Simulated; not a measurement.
# The cost of calculations on Ga7Al17O36

The system is a periodic cell of composition Ga7Al17O36. A run at the HSE06 level (120 atoms, 1×1×1 shifted k mesh) needed 15 min, on 7 threads of an Arm Neoverse V2.

Cell: 120 atoms, space group P1, edges of 11.952, 8.873 and 11.375 Å, angles of 90°, 104° and 90°, 9.76 Å³ per atom. Single points with forces, populations and analysis of states, run with an electronic-structure code. Settings: plane waves to 420 eV with PAW; a 1×1×1 shifted k mesh; no spin polarisation. Hardware for each run: 7 threads of an Arm Neoverse V2.
- PBEsol (also stress): 32 s; gap 4.78 eV, largest force 5.197 eV/Å
- HSE06: 15 min; gap 6.72 eV, largest force 5.418 eV/Å

No cost ratio is given, since the runs differ in settings. The gap is 1.94 eV wider with HSE06 than with PBEsol. The forces show that the atoms are well away from equilibrium.

The HSE06 run was launched with `dft run in.yaml --threads 7 --pin off --max-ram 13300MiB --runs-dir r --events-out ev --progress --plain`.

Times are wall-clock times, each measured once on a shared host, where other jobs can slow it. The times of the program are those of a development build of December 2026. Gaps are read on the k mesh, which can miss the band edges. The 1×1×1 mesh is coarse, and a denser one would cost more. Results belong to these settings; their convergence is not shown here.
